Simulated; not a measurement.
# How long does CCSD(T) take for C4H6N2S2?

C4H6N2S2 (SMILES CCSc1ncsn1) has 14 atoms, and is taken here as neutral and with spin multiplicity 1. A run at the CCSD(T)/def2-SVP level (150 basis functions) finished in 26 s, on 4 threads of an Intel Xeon Platinum 8175M (Skylake). Every run below took under a minute.

Neighbour distances include: N–S 1.68 Å, C–S 1.74 to 1.83 Å, C–N 1.31 to 1.38 Å, C–C 1.52 Å. Single points, computed with an electronic-structure code. Each run used 4 threads of an Intel Xeon Platinum 8175M (Skylake).

| Method | Basis | Energy (hartree) | Correlation energy (hartree) | Wall time | Notes |
| --- | --- | --- | --- | --- | --- |
| MP2 | def2-TZVPP (354 functions) | −1060.43171 | −1.40970 | 14 s | 16 frozen orbitals |
| CCSD(T) | def2-SVP (150 functions) | −1059.67339 | −1.23810 | 26 s | 16 frozen orbitals |

No ratio is drawn from the two times, since the runs differ in settings.

Another geometry was used too. Neighbour distances include: N–S 1.63 Å, C–S 1.73 to 1.83 Å, C–N 1.29 to 1.36 Å, C–C 1.52 Å. Single point, run with an electronic-structure code. Settings: def2-SVP (150 functions); no search from other starts. r²SCAN-D4 took 1.9 s on 4 threads of an Intel Xeon Platinum 8175M (Skylake). Result: energy −1061.26738 hartree.

The CCSD(T)/def2-SVP run was launched with `dft run input.yaml --threads 4 --pin off --max-ram 7830MiB --events-out events.jsonl --progress --plain --runs-dir runs`.

Times are wall-clock times, each measured once on a host shared with other jobs, which makes it rough. The times of the program are those of a development build of December 2026. Unless noted, its times include a search for a lower state from other starts. The results hold for the settings shown, and need not be converged.
